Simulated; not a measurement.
CMgOSi: results and run times by method

CMgOSi (SMILES [O-][Si]1=[C][Mg]1) has 4 atoms, and is taken here with a charge of −1 and with spin multiplicity 2. A run at the CCSD(T)/def2-SVPD level (88 basis functions) needed 45 s, on 1 thread of an Arm Neoverse V1. Every run below took under a minute.

Neighbour distances: Mg–Si 2.92 Å, Si–O 1.57 Å, Si–C 1.71 Å, Mg–C 2.04 Å. Single points, run with an electronic-structure code. Settings: unrestricted. Each one ran with 1 thread of an Arm Neoverse V1.

Method   Basis                        Energy (hartree)  Correlation energy (hartree)  Wall time  Notes
PBE0     def2-TZVPD (155 functions)   −602.56125        –                             16 s       also forces
MP2      def2-TZVPPD (160 functions)  −601.94920        −0.69234                      29 s       8 frozen orbitals
CCSD(T)  def2-SVPD (88 functions)     −601.44904        −0.50269                      45 s       8 frozen orbitals

No ratio to PBE0/def2-TZVPD is drawn for MP2/def2-TZVPPD or CCSD(T)/def2-SVPD, since the runs differ in settings. ⟨S²⟩ of the unrestricted determinant reaches 1.18, against 0.75 for a pure spin state. The T1 diagnostic reaches 0.052, so coupled cluster is less dependable here than usual.

Another geometry was used too. Neighbour distances: Mg–Si 3.11 Å, Si–O 1.55 Å, Si–C 1.73 Å, Mg–C 2.15 Å. Single point, run with an electronic-structure code. Settings: def2-SVPD (88 functions); unrestricted; no search from other starts. r²SCAN-D4 took 6.6 s on 1 thread of an Arm Neoverse V1. Result: energy −602.50615 hartree.

The CCSD(T)/def2-SVPD run was launched with:
    dft run input.yaml --threads 1 --pin off --max-ram 2610MiB --events-out events.jsonl --progress --plain --runs-dir runs

Times are wall-clock times, each measured once on a host shared with other jobs, which makes it rough. The program was a development build of December 2026, and later builds may differ in speed. Unless noted, its times include a search for a lower state from other starts. The results hold for the settings shown, and need not be converged.
